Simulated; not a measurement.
# BN2H2 at 2 levels of theory: results, times and hardware

BN2H2 (SMILES B1[N]N1) has 5 atoms, and is taken here as neutral and with spin multiplicity 2. A run at the r²SCAN-D4/def2-SVP level (52 basis functions) needed 1.1 s, on 2 threads of an Arm Neoverse V2.

Neighbour distances: N–N 1.39 Å, B–N 1.39 to 1.41 Å, N–H 1.01 Å, B–H 1.15 Å. Single points, computed with an electronic-structure code. Settings: unrestricted. Each run used 2 threads of an Arm Neoverse V2.
- r²SCAN-D4 (def2-SVP, 52 functions; no search from other starts): 1.1 s; energy −135.28904 hartree
- HF (STO-3G, 17 functions): 0.06 s; energy −132.94774 hartree

No cost ratio is given, since the runs differ in settings.

The r²SCAN-D4/def2-SVP run was launched with `dft run input.yaml --threads 2 --pin off --max-ram 4350MiB --events-out events.jsonl --progress --plain --runs-dir runs`.

Times are wall-clock times, each measured once on a shared host, where other jobs can slow it. The program was a development build of December 2026, and later builds may differ in speed. Unless noted, its times include a search for a lower state from other starts. The results hold for the settings shown, and need not be converged.
